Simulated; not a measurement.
# How long does CCSD(T) take for CH5GaSSe?

CH5GaSSe has 9 atoms, and is taken here as neutral and with spin multiplicity 1. A run at the CCSD(T)/def2-TZVPP level (239 basis functions) needed 3.8 min, on 4 threads of an Arm Neoverse V1.

Neighbour distances include: Ga–S 2.61 Å, C–Se 1.92 Å, Ga–C 1.98 Å, C–S 1.85 Å. Single points, run with an electronic-structure code. Hardware for each run: 4 threads of an Arm Neoverse V1.

| Method | Basis | Energy (hartree) | Correlation energy (hartree) | HOMO–LUMO gap (eV) | Dipole (D) | Wall time | Notes |
| --- | --- | --- | --- | --- | --- | --- | --- |
| BLYP-D4 | def2-TZVPP (239 functions) | −4765.81082 | – | 3.87 | – | 2.6 s |  |
| revPBE-D4 | def2-TZVPP (239 functions) | −4765.31947 | – | 3.97 | – | 2.6 s |  |
| B97M-V | def2-TZVPP (239 functions) | −4764.81330 | – | 4.36 | – | 13 s |  |
| r²SCAN-D4 | def2-TZVPP (239 functions) | −4765.64619 | – | 4.38 | 0.21 | 6.5 s | also forces |
| HSE06-D4 | def2-TZVPP (239 functions) | −4764.99084 | – | 5.07 | – | 5.0 s |  |
| PBE0-D4 | def2-TZVPP (239 functions) | −4764.99882 | – | 5.83 | – | 4.7 s |  |
| r²SCANh-D4 | def2-TZVPP (239 functions) | −4765.62821 | – | 5.10 | – | 8.0 s |  |
| B2PLYP | def2-TZVPP (239 functions) | −4764.80335 | – | – | – | 7.5 s | 24 frozen orbitals |
| MP2 | def2-TZVP (194 functions) | −4762.24182 | −0.84831 | – | – | 10 s | 24 frozen orbitals |
| RPA@PBE | def2-TZVPP (239 functions) | −4762.71360 | −1.39450 | – | – | 6.5 s | 24 frozen orbitals |
| CCSD(T) | def2-TZVPP (239 functions) | −4762.33509 | −0.93991 | – | – | 3.8 min | 24 frozen orbitals |

With matching settings and hardware, B2PLYP/def2-TZVPP took about 2.9 times as long as BLYP-D4/def2-TZVPP, RPA@PBE/def2-TZVPP about 2.5 times and CCSD(T)/def2-TZVPP about 87 times. No ratio to BLYP-D4/def2-TZVPP is drawn for r²SCAN-D4/def2-TZVPP or MP2/def2-TZVP, since the runs differ in settings.

The CCSD(T)/def2-TZVPP run was launched with `dft run in.yaml --threads 4 --pin off --events-out ev --progress --plain --max-ram 10444MiB`.

Times are wall-clock times, each measured once on a shared host, where other jobs can slow it. The times of the program are those of a development build of December 2026. Unless noted, its times include a search for a lower state from other starts. The results hold for the settings shown, and need not be converged.
